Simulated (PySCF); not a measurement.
# Timings for C4H5ClF2O2: ωB97X-D and PBE0

C4H5ClF2O2 (SMILES FC1OCOCC1(F)Cl) has 14 atoms, and is taken here as neutral and with spin multiplicity 1. A TDDFT calculation at the PBE0/def2-SVPD level (239 basis functions) took 43 s in PySCF, on 1 thread of an Arm Neoverse V2. Every run below took under a minute.

Neighbour distances include: C–Cl 1.78 Å, C–F 1.36 to 1.38 Å, C–O 1.37 to 1.42 Å, C–C 1.53 to 1.54 Å. TDDFT calculations with polarisability, computed with PySCF 2.14.0 (with in-house routines). Settings: def2-SVPD (239 functions); density fitting. Each run used 1 thread of an Arm Neoverse V2.
- PBE0 (6 singlets and 2 triplets; also fields on a grid): 43 s; lowest singlet excitation 7.05 eV, HOMO–LUMO gap 8.51 eV
- ωB97X-D (1 singlet): 45 s; lowest singlet excitation 7.33 eV, HOMO–LUMO gap 12.20 eV

No cost ratio is given, since the runs differ in settings.

Times are wall-clock times, each measured once on a shared host, where other jobs can slow it. The results hold for the settings shown, and need not be converged.
